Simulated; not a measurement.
# C4H2F2O: results and run times by method

C4H2F2O (SMILES Fc1ccc(F)o1) has 9 atoms, and is taken here as neutral and with spin multiplicity 3, which need not be its ground state. A run at the PBE0/def2-SVPD level (165 basis functions) finished in 31 s, on 2 threads of an Intel Xeon at 2.5 GHz (Skylake/Cascade Lake). Every run below took under a minute.

Neighbour distances: C–F 1.31 Å, C–O 1.35 Å, C–C 1.36 to 1.45 Å, C–H 1.09 Å. Single point, run with an electronic-structure code. Settings: def2-SVPD (165 functions); unrestricted. PBE0 took 31 s on 2 threads of an Intel Xeon at 2.5 GHz (Skylake/Cascade Lake). Result: energy −427.59874 hartree.

Another geometry was used too. Neighbour distances: C–F 1.32 Å, C–O 1.34 Å, C–C 1.35 to 1.43 Å, C–H 1.07 Å. Single point, run with an electronic-structure code. Settings: def2-SVP (108 functions); unrestricted; no search from other starts. r²SCAN-D4 took 11 s on 2 threads of an Intel Xeon at 2.5 GHz (Skylake/Cascade Lake). Result: energy −427.80858 hartree.

The PBE0/def2-SVPD run was launched with `dft run input.yaml --threads 2 --pin off --max-ram 5220MiB --events-out events.jsonl --progress --plain --runs-dir runs`.

Each time is the wall time of a single run on a host shared with other jobs, which makes it rough. The times of the program are those of a development build of December 2026. Unless noted, its times include a search for a lower state from other starts. Results belong to these settings; their convergence is not shown here.
